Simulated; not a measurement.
# The cost of calculations on C6H5NOS

C6H5NOS (SMILES C#Cc1cnc(OC)s1) has 14 atoms, and is taken here as neutral and with spin multiplicity 1. A run at the CCSD(T)/def2-SVP level (155 basis functions) finished in 2.5 min, on 2 threads of an Intel Xeon at 2.5 GHz (Skylake/Cascade Lake).

Neighbour distances include: C–S 1.76 to 1.77 Å, C–O 1.33 to 1.43 Å, C–N 1.31 to 1.37 Å, C–C 1.23 to 1.41 Å. Single points, run with an electronic-structure code. Hardware for each run: 2 threads of an Intel Xeon at 2.5 GHz (Skylake/Cascade Lake).

| Method | Basis | Energy (hartree) | Correlation energy (hartree) | Wall time | Notes |
| --- | --- | --- | --- | --- | --- |
| MP2 | def2-TZVPP (360 functions) | −758.55662 | −1.54262 | 49 s | 13 frozen orbitals |
| CCSD(T) | def2-SVP (155 functions) | −757.81457 | −1.35042 | 2.5 min | 13 frozen orbitals |

No cost ratio is given, since the runs differ in settings.

Another geometry was used too. Neighbour distances include: C–S 1.75 to 1.77 Å, C–O 1.32 to 1.41 Å, C–N 1.28 to 1.35 Å, C–C 1.20 to 1.40 Å. Single point, run with an electronic-structure code. Settings: def2-SVP (155 functions); no search from other starts. r²SCAN-D4 took 7.2 s on 2 threads of an Intel Xeon at 2.5 GHz (Skylake/Cascade Lake). Result: energy −759.10681 hartree, HOMO–LUMO gap 3.86 eV.

The CCSD(T)/def2-SVP run was launched with `dft run input.yaml --threads 2 --pin off --max-ram 5220MiB --events-out events.jsonl --progress --plain --runs-dir runs`.

Times are wall-clock times, each measured once on a shared host, where other jobs can slow it. The program was a development build of December 2026, and later builds may differ in speed. Unless noted, its times include a search for a lower state from other starts. The results hold for the settings shown, and need not be converged.
